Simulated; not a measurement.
# Timings for Li21: PBE, RPA@PBE and more

Li21 has 21 atoms, and is taken here with a charge of +1 and with spin multiplicity 1. A run at the RPA@PBE/def2-TZVP level (294 basis functions) needed 32 s, on 4 threads of an Arm Neoverse V1, building on an earlier run. Every run below took under a minute.

Neighbour distances: Li–Li 2.62 to 3.17 Å. Single points, run with an electronic-structure code. Settings: def2-TZVP (294 functions); no search from other starts; started from an earlier run. Each run used 4 threads of an Arm Neoverse V1.

| Method | Energy (hartree) | Correlation energy (hartree) | HOMO–LUMO gap (eV) | Wall time | Notes |
| --- | --- | --- | --- | --- | --- |
| PBE | −157.43758 | – | 0.29 | 11 s | also forces |
| r²SCAN | −157.78131 | – | 0.35 | 21 s |  |
| HF | −156.30343 | – | 3.71 | 7.0 s |  |
| PBE0 | −157.51538 | – | 1.14 | 17 s |  |
| ωB97X-V | −157.74617 | – | 3.64 | 46 s |  |
| B2PLYP | −157.68337 | – | – | 26 s | no frozen orbitals |
| MP2 | −157.30472 | −1.00129 | – | 17 s | no frozen orbitals |
| RPA@PBE | −158.27297 | −2.02990 | – | 32 s | no frozen orbitals |

No ratio to PBE is drawn for the higher levels, since the runs differ in settings.

The RPA@PBE run was launched with `dft run in.yaml --threads 4 --pin off --events-out ev --progress --plain --max-ram 4787MiB`.

Times are wall-clock times, each measured once on a host shared with other jobs, which makes it rough. The program was a development build of December 2026, and later builds may differ in speed. The results hold for the settings shown, and need not be converged.
